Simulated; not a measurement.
# What HF and r²SCAN cost for AlSnH3F

AlSnH3F has 6 atoms, and is taken here as neutral and with spin multiplicity 2. A run at the r²SCAN-D4/def2-SVP level (73 basis functions) needed 7.5 s, on 1 thread of an Arm Neoverse N1. Every run below took under ten seconds.

Neighbour distances: Al–Sn 2.68 Å, Sn–F 2.07 Å, Al–H 1.57 to 1.68 Å. Single points, computed with an electronic-structure code. Settings: unrestricted. Hardware for each run: 1 thread of an Arm Neoverse N1.

| Method | Basis | Energy (hartree) | Wall time | Notes |
| --- | --- | --- | --- | --- |
| r²SCAN-D4 | def2-SVP (73 functions) | −558.19971 | 7.5 s | no search from other starts; core potential |
| HF | STO-3G (44 functions) | −6301.93618 | 5.4 s |  |

No cost ratio is given, since the runs differ in settings.

The r²SCAN-D4/def2-SVP run was launched with `dft run input.yaml --threads 1 --pin off --max-ram 2610MiB --events-out events.jsonl --progress --plain --runs-dir runs`.

Each time is the wall time of a single run on a host shared with other jobs, which makes it rough. The program was a development build of December 2026, and later builds may differ in speed. Unless noted, its times include a search for a lower state from other starts. Results belong to these settings; their convergence is not shown here.
